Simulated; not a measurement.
# C4H9LiN2: results and run times by method

C4H9LiN2 has 16 atoms, and is taken here as neutral and with spin multiplicity 1. A run at the CCSD(T)/def2-SVP level (138 basis functions) finished in 56 s, on 2 threads of an Arm Neoverse V2.

Neighbour distances include: C–N 1.36 to 1.47 Å, C–C 1.39 to 1.52 Å, Li–N 1.87 Å, Li–C 1.94 to 2.20 Å. Single points, computed with an electronic-structure code. Each one ran with 2 threads of an Arm Neoverse V2.
- MP2 (def2-TZVPP, 331 functions; 6 frozen orbitals): 20 s; energy −274.19994 hartree, correlation energy −1.15704 hartree
- CCSD(T) (def2-SVP, 138 functions; 6 frozen orbitals): 56 s; energy −273.74732 hartree, correlation energy −1.00920 hartree

No ratio is drawn from the two times, since the runs differ in settings.

Another geometry was used too. Neighbour distances include: C–N 1.35 to 1.53 Å, C–C 1.37 to 1.53 Å, Li–N 1.89 Å, Li–C 1.94 to 2.24 Å. Single point, run with an electronic-structure code. Settings: def2-SVP (138 functions); no search from other starts. r²SCAN-D4 took 4.5 s on 2 threads of an Arm Neoverse V2. Result: energy −274.40358 hartree, HOMO–LUMO gap 2.05 eV.

The CCSD(T)/def2-SVP run was launched with `dft run input.yaml --threads 2 --pin off --max-ram 6090MiB --events-out events.jsonl --progress --plain --runs-dir runs`.

Times are wall-clock times, each measured once on a host shared with other jobs, which makes it rough. The times of the program are those of a development build of December 2026. Unless noted, its times include a search for a lower state from other starts. The results hold for the settings shown, and need not be converged.
